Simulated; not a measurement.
# The cost of calculations on ZrSb

The system is a crystal of composition ZrSb. A relaxation of cell and atoms at the r²SCAN level (12 atoms, 10×10×4 k mesh) needed 6.3 min, on 4 threads of an Arm Neoverse V1.

Starting cell: 12 atoms, space group Cmcm, edges of 5.588, 5.588 and 14.140 Å, angles of 90°, 90° and 139.8°, 23.77 Å³ per atom. Relaxations of cell and atoms, computed with an electronic-structure code. Settings: a 10×10×4 k mesh; no spin polarisation.
- PBE (plane waves to 420 eV with PAW): 9.8 min on 1 thread of an Arm Neoverse V2; relaxed volume 23.78 Å³/atom, no gap
- r²SCAN (plane waves to 500 eV with PAW): 6.3 min on 4 threads of an Arm Neoverse V1; relaxed volume 23.76 Å³/atom, no gap

No ratio is drawn from the two times, since the runs differ in hardware and settings.

The r²SCAN run was launched with `dft run input.yaml --threads 4 --pin off --max-ram 8192MiB --backend cpu --events-out ev --progress --plain --runs-dir out`.

Times are wall-clock times, each measured once on a host shared with other jobs, which makes it rough. The program was a development build of December 2026, and later builds may differ in speed. Results belong to these settings; their convergence is not shown here.
